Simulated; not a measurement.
# How long does MP2 take for C5HMnO5?

C5HMnO5 has 12 atoms, and is taken here as neutral and with spin multiplicity 1. A run at the MP2/def2-TZVP level (361 basis functions) took 13 s, on 4 threads of an Intel Xeon 6975P-C (Granite Rapids), building on an earlier run. Every run below took under a minute.

Neighbour distances: Mn–C 1.83 Å, C–O 1.16 Å, Mn–H 1.58 Å. Single points, computed with an electronic-structure code. Settings: def2-TZVP (361 functions); no search from other starts; started from an earlier run. Hardware for each run: 4 threads of an Intel Xeon 6975P-C (Granite Rapids).
- PBE-D4: 2.9 s; energy −1717.82061 hartree, HOMO–LUMO gap 4.39 eV
- r²SCAN-D4 (also forces): 6.0 s; energy −1718.31578 hartree, HOMO–LUMO gap 4.80 eV, dipole 0.11 D
- LC-ωPBE: 4.5 s; energy −1717.98291 hartree, HOMO–LUMO gap 11.50 eV
- PBE0-D4 (also forces): 10 s; energy −1717.72544 hartree, HOMO–LUMO gap 6.71 eV, dipole 0.03 D
- PBE-QIDH (15 frozen orbitals): 12 s; energy −1717.51170 hartree
- MP2 (15 frozen orbitals): 13 s; energy −1716.77860 hartree, correlation energy −2.68245 hartree

No ratio to PBE-D4 is drawn for the higher levels, because of different settings or a start from an earlier run.

The MP2 run was launched with `dft run in.yaml --threads 4 --pin off --events-out ev --progress --plain --max-ram 9574MiB`.

Times are wall-clock times, each measured once on a shared host, where other jobs can slow it. The times of the program are those of a development build of December 2026. Results belong to these settings; their convergence is not shown here.
